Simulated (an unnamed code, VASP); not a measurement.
How long does r²SCAN take for KLuO2?

The system is a crystal of composition KLuO2. A relaxation of cell and atoms at the r²SCAN+rVV10 level (4 atoms, 6×6×6 k mesh) finished in 92 s in the unnamed code, on 2 threads of an Intel Xeon at 2.5 GHz (Skylake/Cascade Lake).

Starting cell: 4 atoms, space group P4/mmm, edges of 3.486, 3.486 and 4.688 Å, angles of 90°, 14.25 Å³ per atom. Relaxation of cell and atoms, run with the unnamed code. Further output: fields on a grid. Settings: plane waves to 500 eV with PAW; a 6×6×6 k mesh; no spin polarisation. r²SCAN+rVV10 took 92 s on 2 threads of an Intel Xeon at 2.5 GHz (Skylake/Cascade Lake). Result: relaxed volume 14.31 Å³/atom, gap 1.28 eV.

The cell is the same as at the start above. Single point with forces, stress and fields on a grid, run with VASP 6.6.1. Settings: plane waves to 600 eV with PAW (K_sv, Lu, O); a 6×6×4 k mesh; no spin polarisation; PBEsol with 1 MPI rank on an AMD EPYC (Zen 5). Result: gap 0.80 eV, pressure 0.8 GPa.

The r²SCAN+rVV10 run was launched with:
    dft run input.yaml --threads 2 --pin off --max-ram 2211MiB --backend cpu --events-out ev --progress --plain --runs-dir out

Each time is the wall time of a single run on a host shared with other jobs, which makes it rough. The times of the unnamed code are those of a development build of December 2026. Gaps are read on the k mesh, which can miss the band edges. The results hold for the settings shown, and need not be converged.
